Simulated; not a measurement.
Na3Cl2 at 8 levels of theory: results, times and hardware

Na3Cl2 has 5 atoms, and is taken here with a charge of +1 and with spin multiplicity 1. A run at the CCSD(T)/def2-TZVPP level (180 basis functions) took 57 s, on 4 threads of an Arm Neoverse V2, building on an earlier run. Every run below took under a minute.

Neighbour distances: Na–Cl 2.43 to 2.51 Å. Single points, run with an electronic-structure code. Settings: no search from other starts; started from an earlier run. Each one ran with 4 threads of an Arm Neoverse V2.

Method     Basis                       Energy (hartree)  Correlation energy (hartree)  HOMO–LUMO gap (eV)  Wall time  Notes
BLYP-D4    def2-TZVP (170 functions)   −1407.36478       –                             4.23                1.8 s
PBE-D4     def2-TZVP (170 functions)   −1406.63595       –                             4.53                1.6 s      also forces
r²SCAN-D4  def2-TZVP (170 functions)   −1407.22144       –                             5.71                3.2 s
PBE0-D4    def2-TZVP (170 functions)   −1406.76017       –                             6.50                2.0 s
ωB97M-V    def2-TZVP (170 functions)   −1407.27944       –                             9.48                6.5 s
ωB97X-V    def2-TZVP (170 functions)   −1407.12903       –                             10.26               5.5 s
MP2        def2-TZVP (170 functions)   −1405.56410       −0.88160                      –                   1.1 s      13 frozen orbitals
CCSD(T)    def2-TZVPP (180 functions)  −1405.64066       −0.95815                      –                   57 s       13 frozen orbitals

No ratio to PBE-D4/def2-TZVP is drawn for the higher levels, since the runs differ in settings.

The CCSD(T)/def2-TZVPP run was launched with:
    dft run in.yaml --threads 4 --pin off --events-out ev --progress --plain --max-ram 4787MiB

Each time is the wall time of a single run on a shared host, where other jobs can slow it. The program was a development build of December 2026, and later builds may differ in speed. Results belong to these settings; their convergence is not shown here.
